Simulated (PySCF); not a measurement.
# C3H5NSi at 5 levels of theory: results, times and hardware

C3H5NSi (SMILES N#CC1C[SiH2]1) has 10 atoms, and is taken here as neutral and with spin multiplicity 1. A run at the MP2/6-31G level (59 basis functions) took 13 s in PySCF, on 1 thread of an Intel Xeon at 2.7 GHz. Every run below took under a minute.

Neighbour distances include: Si–C 1.88 to 1.91 Å, C–N 1.15 Å, C–C 1.41 to 1.54 Å, Si–H 1.45 Å. Single points with forces, run with PySCF 2.14.0. Each one ran with 1 thread of an Intel Xeon at 2.7 GHz.
- SVWN5 (6-31G*, 84 functions): 38 s; energy −458.78297 hartree, HOMO–LUMO gap 4.96 eV, dipole 4.41 D
- HF (def2-SVP, 99 functions): 17 s; energy −459.61894 hartree, HOMO–LUMO gap 12.99 eV, dipole 5.00 D
- B3LYP (6-31G*, 84 functions): 55 s; energy −461.50417 hartree, HOMO–LUMO gap 6.54 eV, dipole 4.50 D
- PBE0 (def2-SVP, 99 functions): 54 s; energy −460.96296 hartree, HOMO–LUMO gap 7.07 eV, dipole 4.53 D
- MP2 (6-31G, 59 functions; 9 frozen orbitals): 13 s; energy −460.13797 hartree, correlation energy −0.43672 hartree

At the same numerical settings on the same kind of machine, B3LYP/6-31G* took about 1.5 times as long as SVWN5/6-31G*. No ratio to SVWN5/6-31G* is drawn for PBE0/def2-SVP or MP2/6-31G, since the runs differ in settings.

The MP2/6-31G run was launched with `OMP_NUM_THREADS=1 python calc.py`.

Each time is the wall time of a single run on a shared host, where other jobs can slow it. Results belong to these settings; their convergence is not shown here.
